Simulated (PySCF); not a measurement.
C2H10BGeNO2 at 2 levels of theory: results, times and hardware

C2H10BGeNO2 (SMILES C[N](C)[GeH2][B](O)O) has 17 atoms, and is taken here as neutral and with spin multiplicity 1. An NMR calculation at the PBE0/pcSseg-1 level (193 basis functions) needed 30 s in PySCF, on 1 thread of an Arm Neoverse V2. Every run below took under five minutes.

Neighbour distances include: Ge–N 1.85 Å, B–Ge 2.09 Å, C–N 1.44 Å, B–O 1.35 to 1.36 Å. TDDFT calculation with polarisability, computed with PySCF 2.14.0 (with in-house routines). Settings: def2-SVPD (244 functions); density fitting; continuum solvent, chloroform. CAM-B3LYP (6 singlets) took 64 s on 1 thread of an Arm Neoverse V2. Result: lowest singlet excitation 5.06 eV, HOMO–LUMO gap 7.92 eV.

The geometry is the same as above. NMR calculation, computed with PySCF 2.14.0 (with in-house routines). Settings: pcSseg-1 (193 functions); density fitting; continuum solvent, dimethylsulfoxide. PBE0 took 30 s on 1 thread of an Arm Neoverse V2. Result: mean C shielding 141.6 ppm, mean H shielding 27.88 ppm, HOMO–LUMO gap 5.95 eV.

Times are wall-clock times, each measured once on a shared host, where other jobs can slow it. Results belong to these settings; their convergence is not shown here.
